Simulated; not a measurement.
# The cost of calculations on Rb5K3Cl8

The system is a periodic cell of composition Rb5K3Cl8. A run at the r²SCAN level (64 atoms, 1×1×1 shifted k mesh) finished in 9.1 s, on one NVIDIA GB300 GPU and 8 threads of an Arm Neoverse V2. Every run below took under ten seconds.

Cell: 64 atoms, space group Pmmn, edges of 12.876 Å, angles of 90°, 33.36 Å³ per atom. Single point with forces, populations and analysis of states, run with an electronic-structure code. Settings: plane waves to 500 eV with PAW; a 1×1×1 shifted k mesh; no spin polarisation; symmetry off. r²SCAN took 9.1 s on one NVIDIA GB300 GPU and 8 threads of an Arm Neoverse V2. Result: gap 6.15 eV, largest force 0.020 eV/Å.

Starting cell: 64 atoms, space group P1, edges of 12.863 Å, angles of 90°, 33.25 Å³ per atom. Relaxation of the atoms and part of the cell, run with an electronic-structure code. Further output: populations. Settings: plane waves to 420 eV with PAW; a 1×1×1 shifted k mesh; no spin polarisation; symmetry off. PBEsol took 8.9 s on one NVIDIA GB300 GPU and 8 threads of an Arm Neoverse V2. Result: relaxed volume 33.36 Å³/atom, gap 5.38 eV.

The r²SCAN run was launched with `dft run in.yaml --threads 8 --pin off --max-ram 118750MiB --runs-dir r --events-out ev --progress --plain --backend cuda --devices 0,`.

Times are wall-clock times, each measured once on a host shared with other jobs, which makes it rough. Other jobs may have used the GPU too. The times of the program are those of a development build of December 2026. Gaps are read on the k mesh, which can miss the band edges. Results belong to these settings; their convergence is not shown here.
